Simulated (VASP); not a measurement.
# Timings for Zr4W4N4: PBE and r²SCAN

The system is an interface cell of composition Zr4W4N4. A run at the r²SCAN+rVV10 level (12 atoms, 8×8×1 k mesh) took 93 min in VASP, with 1 MPI rank on an AMD EPYC (Zen 5).

Cell: 12 atoms, edges of 3.249, 3.249 and 26.836 Å, angles of 90°. Single point with forces and stress, run with VASP 6.6.1. Settings: plane waves to 520 eV with PAW (N, W_sv, Zr_sv); a 7×7×1 k mesh; no spin polarisation. PBE took 12 min with 1 MPI rank on a virtual AMD Turin. Result: no gap, largest force 1.085 eV/Å.

The forces show that the atoms are well away from equilibrium. A busy host probably lengthened the run of PBE.

Another structure of this composition: 12 atoms, edges of 3.237, 3.237 and 25.827 Å, angles of 90°. Single point with forces, stress and fields on a grid, computed with VASP 6.6.1. Settings: plane waves to 580 eV with PAW (N, W_sv, Zr_sv); an 8×8×1 k mesh; no spin polarisation. r²SCAN+rVV10 took 93 min with 1 MPI rank on an AMD EPYC (Zen 5). Result: no gap, largest force 1.036 eV/Å.

The forces show that the atoms are well away from equilibrium. The time of r²SCAN+rVV10 includes a first step with PBE, which took 16 min.

Each step of the r²SCAN+rVV10 run was launched with `mpirun -np 1 vasp_std > vasp.out`.

Each time is the wall time of a single run on a host shared with other jobs, which makes it rough. Results belong to these settings; their convergence is not shown here.
